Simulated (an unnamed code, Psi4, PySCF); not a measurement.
# How long does CCSD(T) take for C5H10O?

C5H10O (SMILES CCC(=O)CC) has 16 atoms, and is taken here as neutral and with spin multiplicity 1. A run at the CCSD(T)/def2-TZVPP level (326 basis functions) finished in 6.0 s in the unnamed code, on one NVIDIA H100 GPU and 2 threads of an AMD EPYC 7R13 (Zen 3).

Neighbour distances: C–O 1.21 Å, C–C 1.51 Å, C–H 1.09 to 1.10 Å. Single points, computed with the unnamed code. Each one ran with one NVIDIA H100 GPU and 2 threads of an AMD EPYC 7R13 (Zen 3).

| Method | Basis | Energy (hartree) | Correlation energy (hartree) | HOMO–LUMO gap (eV) | Dipole (D) | Wall time | Notes |
| --- | --- | --- | --- | --- | --- | --- | --- |
| LDA | def2-TZVPP (326 functions) | −269.48757 | – | 4.09 | – | 1.6 s |  |
| BLYP-D4 | def2-TZVPP (326 functions) | −271.78821 | – | 4.18 | – | 1.5 s |  |
| B97M-V | def2-TZVPP (326 functions) | −271.87301 | – | 4.99 | – | 2.5 s |  |
| r²SCAN-D4 | def2-TZVPP (326 functions) | −271.72984 | – | 4.70 | 2.70 | 2.4 s | also forces |
| HSE06-D4 | def2-TZVPP (326 functions) | −271.55632 | – | 6.10 | – | 2.6 s |  |
| PBE0-D4 | def2-TZVPP (326 functions) | −271.57283 | – | 6.90 | – | 1.7 s |  |
| ωB97X-V | def2-TZVPP (326 functions) | −271.80896 | – | 11.72 | – | 2.5 s |  |
| B2PLYP | def2-TZVPP (326 functions) | −271.65080 | – | – | – | 2.7 s | 6 frozen orbitals |
| MP2 | def2-QZVPP (642 functions) | −271.31048 | −1.15839 | – | – | 3.9 s | 6 frozen orbitals |
| RPA@PBE | def2-TZVPP (326 functions) | −271.86320 | −1.78490 | – | – | 5.5 s | 6 frozen orbitals |
| CCSD(T) | def2-TZVPP (326 functions) | −271.32321 | −1.18365 | – | – | 6.0 s | 6 frozen orbitals |

No ratio to LDA/def2-TZVPP is drawn for the higher levels, because of different settings or a GPU on a shared host.

Neighbour distances: C–O 1.21 Å, C–C 1.51 Å, C–H 1.09 to 1.10 Å. Single points, run with the unnamed code. Settings: STO-3G (40 functions).

| Method | Energy (hartree) | Correlation energy (hartree) | HOMO–LUMO gap (eV) | Wall time | Hardware | Notes |
| --- | --- | --- | --- | --- | --- | --- |
| HF | −266.69203 | – | 16.90 | 0.67 s | 1 thread, Arm Neoverse V2 |  |
| CCSDT | −267.09967 | −0.40763 | – | 71 s | 1 thread, Intel Xeon Platinum 8259CL (Cascade Lake) | 6 frozen orbitals; also forces |

No cost ratio is given, since the runs differ in hardware and settings.

Neighbour distances: C–O 1.21 Å, C–C 1.51 Å, C–H 1.09 to 1.10 Å. NMR calculations, run with PySCF 2.14.0 (with in-house routines). Settings: pcSseg-2 (356 functions); density fitting. Each run used 1 thread of an Arm Neoverse V2.

| Method | Mean C shielding (ppm) | Mean H shielding (ppm) | HOMO–LUMO gap (eV) |
| --- | --- | --- | --- |
| KT3 | 122.5 | 30.04 | 4.35 |
| ωB97X-D | 121.9 | 30.07 | 10.64 |

Neighbour distances: C–O 1.21 Å, C–C 1.51 Å, C–H 1.09 to 1.10 Å. Single points, run with Psi4 1.11. Settings: 6-31G* (104 functions).

| Method | Energy (hartree) | Correlation energy (hartree) | HOMO–LUMO gap (eV) | Dipole (D) | Notes |
| --- | --- | --- | --- | --- | --- |
| ωB97M-V | −271.63982 | – | 11.73 | 2.56 |  |
| B2PLYP | −271.45441 | – | – | – | 6 frozen orbitals; density fitting for correlation |
| MP3 | −270.89182 | −0.86039 | – | – | 6 frozen orbitals |

No ratio to ωB97M-V is drawn for B2PLYP or MP3, since the runs differ in hardware and settings. A busy host probably lengthened the run of MP3.

The CCSD(T)/def2-TZVPP run was launched with `dft run in.yaml --threads 2 --pin off --events-out ev --progress --plain --max-ram 22528MiB --backend cuda --devices 0, --max-vram 18GiB`.

Each time is the wall time of a single run on a host shared with other jobs, which makes it rough. Other jobs may have used the GPU too. The times of the unnamed code are those of a development build of December 2026. Unless noted, its times include a search for a lower state from other starts. Results belong to these settings; their convergence is not shown here.
